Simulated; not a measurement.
# What PBE and PBE0 cost for Ti5H14O17

Ti5H14O17 has 36 atoms, and is taken here with a charge of −1 and with spin multiplicity 2. A run at the PBE0-D4/def2-TZVP level (836 basis functions) finished in 17 s, on one NVIDIA H100 GPU and 2 threads of an AMD EPYC 7R13 (Zen 3). Every run below took under a minute.

Neighbour distances: Ti–Ti 3.11 to 3.86 Å, Ti–O 1.76 to 2.57 Å, Ti–H 2.32 Å, O–H 0.97 to 1.01 Å. Single points, computed with an electronic-structure code. Settings: def2-TZVP (836 functions); unrestricted; no search from other starts; density fitting. Each one ran with one NVIDIA H100 GPU and 2 threads of an AMD EPYC 7R13 (Zen 3).
- PBE-D4 (started from an earlier run): 18 s; energy −5534.12648 hartree
- HF (started from an earlier run): 17 s; energy −5524.51639 hartree
- PBE0-D4: 17 s; energy −5534.06213 hartree

No ratio to PBE-D4 is drawn for PBE0-D4, since the runs differ in settings. The highest filled level lies above zero in at least one run, where the extra charge is then held only by the finite basis.

The PBE0-D4 run was launched with `dft run in.yaml --threads 2 --pin off --events-out ev --progress --plain --max-ram 22528MiB --backend cuda --devices 0, --max-vram 18GiB`.

Each time is the wall time of a single run on a shared host, where other jobs can slow it. Other jobs may have used the GPU too. The program was a development build of December 2026, and later builds may differ in speed. The results hold for the settings shown, and need not be converged.
